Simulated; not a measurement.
What PBE and r²SCAN cost for TiH

The system is a crystal of composition TiH. A relaxation of cell and atoms at the r²SCAN level (2 atoms, 6×6×6 k mesh) needed 3.5 s, on 1 thread of an Intel Xeon 6975P-C (Granite Rapids). Every run below took under five minutes.

Starting cell: 2 atoms, space group F-43m, edges of 3.096 Å, angles of 60°, 10.50 Å³ per atom. Relaxations of cell and atoms, computed with an electronic-structure code. Settings: no spin polarisation.

Method  Basis        k mesh    Relaxed volume (Å³/atom)  Gap (eV)  Wall time  Hardware
PBE     PAW, 420 eV  22×22×22  10.20                     none      2.0 min    1 thread, Intel Xeon at 2.5 GHz (Skylake/Cascade Lake)
r²SCAN  PAW, 500 eV  6×6×6     10.13                     none      3.5 s      1 thread, Intel Xeon 6975P-C (Granite Rapids)

No cost ratio is given, since the runs differ in hardware and settings.

The r²SCAN run was launched with:
    dft run input.yaml --threads 1 --pin off --max-ram 2560MiB --backend cpu --events-out ev --progress --plain --runs-dir out

Times are wall-clock times, each measured once on a shared host, where other jobs can slow it. The program was a development build of December 2026, and later builds may differ in speed. The results hold for the settings shown, and need not be converged.
